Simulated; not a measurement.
Timings for CH7BFGeN: PBE, CCSD(T) and more

CH7BFGeN (SMILES B[N]([GeH3])CF) has 12 atoms, and is taken here as neutral and with spin multiplicity 1. A run at the CCSD(T)/def2-TZVPP level (270 basis functions) needed 6.4 min, on 4 threads of an Arm Neoverse V1. Every run below took under ten minutes.

Neighbour distances include: Ge–N 1.87 Å, C–F 1.39 Å, C–N 1.42 Å, B–N 1.40 Å. Single points, computed with an electronic-structure code. Hardware for each run: 4 threads of an Arm Neoverse V1.

Method     Basis                       Energy (hartree)  Correlation energy (hartree)  HOMO–LUMO gap (eV)  Dipole (D)  Wall time  Notes
PBE-D4     def2-TZVPP (270 functions)  −2298.29943       –                             5.86                1.53        3.2 s      also forces
r²SCAN-D4  def2-TZVPP (270 functions)  −2298.75229       –                             6.46                1.54        6.0 s      also forces
PBE0-D4    def2-TZVPP (270 functions)  −2298.37284       –                             8.10                –           3.9 s
ωB97M-V    def2-TZVPP (270 functions)  −2298.67080       –                             12.21               1.58        15 s       also forces
ωB97X-V    def2-TZVPP (270 functions)  −2298.62172       –                             12.57               –           10 s
B2PLYP     def2-TZVPP (270 functions)  −2298.34613       –                             –                   –           7.5 s      13 frozen orbitals
MP2        def2-QZVPP (527 functions)  −2297.36655       −1.31423                      –                   –           34 s       13 frozen orbitals
CCSD(T)    def2-TZVPP (270 functions)  −2297.06897       −1.06903                      –                   –           6.4 min    13 frozen orbitals

At the same numerical settings on the same kind of machine, r²SCAN-D4/def2-TZVPP took about 1.9 times as long as PBE-D4/def2-TZVPP, and ωB97M-V/def2-TZVPP about 4.8 times. No ratio to PBE-D4/def2-TZVPP is drawn for the other higher levels, since the runs differ in settings.

The CCSD(T)/def2-TZVPP run was launched with:
    dft run in.yaml --threads 4 --pin off --events-out ev --progress --plain --max-ram 10444MiB

Each time is the wall time of a single run on a shared host, where other jobs can slow it. The times of the program are those of a development build of December 2026. Unless noted, its times include a search for a lower state from other starts. The results hold for the settings shown, and need not be converged.
